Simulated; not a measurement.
# How long does HSE06 take for AlSiH5O2?

AlSiH5O2 has 9 atoms, and is taken here with a charge of +1 and with spin multiplicity 2. A run at the HSE06-D3(BJ)/aug-pcseg-2 level (307 basis functions) took 34 s, on 2 threads of an Arm Neoverse V1. Every run below took under a minute.

Neighbour distances include: Al–Si 2.65 Å, Si–O 1.77 Å, Al–O 1.77 Å, Si–H 1.41 to 1.42 Å. The geometry need not be a minimum. Single point with forces, computed with an electronic-structure code. Settings: aug-pcseg-2 (307 functions); restricted open-shell. HSE06-D3(BJ) took 34 s on 2 threads of an Arm Neoverse V1. Result: energy −684.78769 hartree.

Another geometry was used too. Neighbour distances include: Al–Si 2.27 Å, Si–O 1.53 Å, Al–O 1.56 Å, Si–H 1.37 to 1.38 Å. The geometry need not be a minimum. Single point with forces, computed with an electronic-structure code. Settings: def2-SVP (89 functions); restricted open-shell. BLYP took 4.2 s on 2 threads of an Arm Neoverse V1. Result: energy −684.72243 hartree.

The HSE06-D3(BJ)/aug-pcseg-2 run was launched with `dft run in.yaml --threads 2 --pin off --events-out ev --progress --plain --max-ram 4352MiB`.

Each time is the wall time of a single run on a host shared with other jobs, which makes it rough. The times of the program are those of a development build of December 2026. Unless noted, its times include a search for a lower state from other starts. The results hold for the settings shown, and need not be converged.
